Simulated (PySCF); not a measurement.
# What mPW1PW91 and B3LYP cost for C5H10N2SSi

C5H10N2SSi (SMILES C[Si](C)(C)c1nncs1) has 19 atoms, and is taken here as neutral and with spin multiplicity 1. A run at the B3LYP/def2-SVP level (184 basis functions) finished in 14 s in PySCF, on 1 thread of an Intel Xeon Platinum 8581C (Emerald Rapids).

Neighbour distances include: C–S 1.73 to 1.76 Å, Si–C 1.90 to 1.91 Å, N–N 1.32 Å, C–N 1.28 Å. NMR calculation with field gradients and fields on a grid, computed with PySCF 2.14.0 (with in-house routines). Settings: pcSseg-1 (217 functions); density fitting; continuum solvent, tetrahydrofuran. mPW1PW91 took 47 s on 1 thread of an Intel Xeon Platinum 8581C (Emerald Rapids). Result: mean C shielding 118.2 ppm, mean H shielding 30.40 ppm, HOMO–LUMO gap 6.48 eV.

The geometry is the same as above. Single point, run with PySCF 2.14.0 (with in-house routines). Settings: def2-SVP (184 functions); density fitting; continuum solvent, tetrahydrofuran. B3LYP took 14 s on 1 thread of an Intel Xeon Platinum 8581C (Emerald Rapids). Result: energy −993.34415 hartree, HOMO–LUMO gap 5.85 eV, dipole 3.95 D.

Each time is the wall time of a single run on a host shared with other jobs, which makes it rough. The results hold for the settings shown, and need not be converged.
